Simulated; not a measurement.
# What PBE and CCSD(T) cost for C2H6CuO2

C2H6CuO2 has 11 atoms, and is taken here as neutral and with spin multiplicity 2. A run at the CCSD(T)/def2-SVP level (117 basis functions) finished in 89 s, on 4 threads of an Arm Neoverse V1, building on an earlier run. Every run below took under five minutes.

Neighbour distances: Cu–O 1.75 Å, C–O 1.39 Å, C–H 1.11 Å. Single points, run with an electronic-structure code. Settings: unrestricted. Hardware for each run: 4 threads of an Arm Neoverse V1.

| Method | Basis | Energy (hartree) | Correlation energy (hartree) | Dipole (D) | Wall time | Notes |
| --- | --- | --- | --- | --- | --- | --- |
| PBE-D4 | def2-TZVP (205 functions) | −1870.37045 | – | – | 6.0 s | no search from other starts; started from an earlier run |
| r²SCAN-D4 | def2-TZVP (205 functions) | −1870.73865 | – | – | 9.5 s | no search from other starts; started from an earlier run |
| HF | aug-cc-pVDZ (205 functions) | −1867.96554 | – | – | 34 s |  |
| PBE0-D4 | def2-TZVP (205 functions) | −1870.35639 | – | 0.01 | 20 s | no search from other starts; started from an earlier run; also forces |
| ωB97X-V | def2-TZVP (205 functions) | −1870.61334 | – | – | 48 s | no search from other starts; started from an earlier run |
| PBE-QIDH | def2-TZVP (205 functions) | −1870.00328 | – | – | 20 s | 13 frozen orbitals; no search from other starts; started from an earlier run |
| MP2 | def2-TZVP (205 functions) | −1869.13669 | −1.15563 | – | 8.0 s | 13 frozen orbitals; no search from other starts; started from an earlier run |
| RPA@PBE | def2-TZVP (205 functions) | −1869.68484 | −1.88335 | – | 9.0 s | 13 frozen orbitals; no search from other starts; started from an earlier run |
| CCSD(T) | def2-SVP (117 functions) | −1868.42591 | −0.95262 | – | 89 s | 13 frozen orbitals; no search from other starts; started from an earlier run |

No ratio to PBE-D4/def2-TZVP is drawn for the higher levels, because of different settings or a start from an earlier run. The T1 diagnostic reaches 0.046, so coupled cluster is less dependable here than usual.

The CCSD(T)/def2-SVP run was launched with `dft run in.yaml --threads 4 --pin off --events-out ev --progress --plain --max-ram 4787MiB`.

Each time is the wall time of a single run on a shared host, where other jobs can slow it. The program was a development build of December 2026, and later builds may differ in speed. Unless noted, its times include a search for a lower state from other starts. The results hold for the settings shown, and need not be converged.
